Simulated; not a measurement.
ZrH3SOF3: results and run times by method

ZrH3SOF3 has 9 atoms, and is taken here as neutral and with spin multiplicity 1. A geometry optimisation at the B3LYP-D4/def2-SVP level (120 basis functions) took 48 s, on 2 threads of an AMD EPYC 9R45 (Zen 5). Every run below took under a minute.

Neighbour distances at the start: Zr–S 2.74 Å, Zr–F 1.89 to 1.90 Å, S–H 1.36 Å, O–H 0.97 Å. No bond of normal length joins ZrHSF3 and H2O, which come within 2.66 Å. Geometry optimisation, run with an electronic-structure code. Settings: def2-SVP (120 functions); core potential. B3LYP-D4 took 48 s on 2 threads of an AMD EPYC 9R45 (Zen 5). Result: energy −821.76231 hartree, dipole 4.38 D.

Neighbour distances at the start: Zr–S 2.53 Å, Zr–F 1.91 to 1.92 Å, S–H 1.37 Å, O–H 0.98 to 0.99 Å. No bond of normal length joins ZrHSF3 and H2O, which come within 2.60 Å. Geometry optimisation, run with an electronic-structure code. Settings: def2-SVP (120 functions); core potential. revPBE-D4 took 21 s on 4 threads of an Arm Neoverse V1. Result: energy −821.57189 hartree, dipole 3.61 D.

The B3LYP-D4 run was launched with:
    dft run input.yaml --threads 2 --pin off --max-ram 3072MiB --backend cpu --events-out ev --progress --plain --runs-dir out

Times are wall-clock times, each measured once on a shared host, where other jobs can slow it. The times of the program are those of a development build of December 2026. Unless noted, its times include a search for a lower state from other starts. The results hold for the settings shown, and need not be converged.
